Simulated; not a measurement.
How long does HSE06 take for ScHf7HO16?

The system is a supercell of composition ScHf7HO16. A run at the HSE06 level (25 atoms, 1×1×1 shifted k mesh) took 22 s, on one NVIDIA H100 GPU and 2 threads of an AMD EPYC 7R13 (Zen 3), building on an earlier run. Every run below took under a minute.

Cell: 25 atoms, edges of 7.471, 6.784 and 7.336 Å, angles of 63.8°, 65.7° and 61.7°, 11.36 Å³ per atom. Single points with forces, run with an electronic-structure code. Settings: a 1×1×1 shifted k mesh; no spin polarisation. Each run used one NVIDIA H100 GPU and 2 threads of an AMD EPYC 7R13 (Zen 3).

Method  Basis                         Gap (eV)  Largest force (eV/Å)  Wall time  Notes
PBE     PAW (an earlier set), 550 eV  4.50      0.014                 7.1 s
r²SCAN  PAW (an earlier set), 500 eV  4.99      0.442                 6.5 s
HSE06   PAW (an earlier set), 420 eV  6.21      0.586                 22 s       started from an earlier run; also populations and analysis of states

No ratio to PBE is drawn for r²SCAN or HSE06, since the runs differ in settings.

Times are wall-clock times, each measured once on a host shared with other jobs, which makes it rough. Other jobs may have used the GPU too. The program was a development build of December 2026, and later builds may differ in speed. Gaps lie between the cell's highest filled and lowest empty level on the k mesh. The 1×1×1 mesh is coarse, and a denser one would cost more. Results belong to these settings; their convergence is not shown here.
